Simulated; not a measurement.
# What PBE and HSE06 cost for CaSnTe2

The system is a crystal of composition CaSnTe2. A run at the HSE06 level (4 atoms, 4×4×4 k mesh) took 2.8 min, on 4 threads of an Arm Neoverse N1.

Cell: 4 atoms, space group R-3m, edges of 8.052 Å, angles of 32.6°, 33.66 Å³ per atom. Single points with forces, stress and bands on a path, computed with an electronic-structure code. Settings: no spin polarisation. Each one ran with 4 threads of an Arm Neoverse N1.

| Method | Basis | k mesh | Gap (eV) | Pressure (GPa) | Largest force (eV/Å) | Wall time | Notes |
| --- | --- | --- | --- | --- | --- | --- | --- |
| PBE | PAW, 420 eV | 6×6×6 | 1.15 | −0.4 | 0.028 | 5.5 s | also fields on a grid |
| r²SCAN | PAW, 500 eV | 6×6×6 | 1.46 | −0.9 | 0.000 | 10 s |  |
| HSE06 | PAW, 420 eV | 4×4×4 | 1.62 | −1.1 | 0.052 | 2.8 min | also fields on a grid |

No ratio to PBE is drawn for r²SCAN or HSE06, since the runs differ in settings.

The HSE06 run was launched with `dft run input.yaml --threads 4 --pin off --max-ram 3686MiB --backend cpu --events-out ev --progress --plain --runs-dir out`.

Times are wall-clock times, each measured once on a host shared with other jobs, which makes it rough. The times of the program are those of a development build of December 2026. Gaps are read on the k mesh, which can miss the band edges. Results belong to these settings; their convergence is not shown here.
